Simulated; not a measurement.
# What HF and r²SCAN cost for C3H4FNa

C3H4FNa has 9 atoms, and is taken here as neutral and with spin multiplicity 1. A run at the r²SCAN-D4/def2-SVP level (91 basis functions) took 2.8 s, on 1 thread of an Intel Xeon Platinum 8259CL (Cascade Lake). Every run below took under ten seconds.

Neighbour distances: Na–C 2.34 to 2.60 Å, C–F 1.38 Å, C–C 1.34 to 1.43 Å, C–H 1.08 to 1.09 Å. Single points, computed with an electronic-structure code. Hardware for each run: 1 thread of an Intel Xeon Platinum 8259CL (Cascade Lake).
- r²SCAN-D4 (def2-SVP, 91 functions; no search from other starts): 2.8 s; energy −378.43181 hartree
- HF (STO-3G, 33 functions): 0.36 s; energy −372.33394 hartree

No cost ratio is given, since the runs differ in settings.

The r²SCAN-D4/def2-SVP run was launched with `dft run input.yaml --threads 1 --pin off --max-ram 2610MiB --events-out events.jsonl --progress --plain --runs-dir runs`.

Times are wall-clock times, each measured once on a shared host, where other jobs can slow it. The times of the program are those of a development build of December 2026. Unless noted, its times include a search for a lower state from other starts. The results hold for the settings shown, and need not be converged.
